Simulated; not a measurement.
The cost of calculations on C5H5FO2

C5H5FO2 (SMILES COc1ccc(F)o1) has 13 atoms, and is taken here as neutral and with spin multiplicity 3, which need not be its ground state. A run at the PBE0/def2-SVPD level (209 basis functions) needed 33 s, on 2 threads of an Arm Neoverse V2. Every run below took under a minute.

Neighbour distances: C–F 1.31 Å, C–O 1.33 to 1.40 Å, C–C 1.35 to 1.44 Å, C–H 1.09 to 1.10 Å. Single point, run with an electronic-structure code. Settings: def2-SVPD (209 functions); unrestricted. PBE0 took 33 s on 2 threads of an Arm Neoverse V2. Result: energy −442.84942 hartree.

Another geometry was used too. Neighbour distances: C–F 1.33 Å, C–O 1.34 to 1.41 Å, C–C 1.35 to 1.43 Å, C–H 1.07 to 1.09 Å. Single point, computed with an electronic-structure code. Settings: def2-SVP (137 functions); unrestricted; no search from other starts. r²SCAN-D4 took 7.8 s on 2 threads of an Arm Neoverse V2. Result: energy −443.07107 hartree.

The PBE0/def2-SVPD run was launched with:
    dft run input.yaml --threads 2 --pin off --max-ram 5220MiB --events-out events.jsonl --progress --plain --runs-dir runs

Times are wall-clock times, each measured once on a host shared with other jobs, which makes it rough. The times of the program are those of a development build of December 2026. Unless noted, its times include a search for a lower state from other starts. Results belong to these settings; their convergence is not shown here.
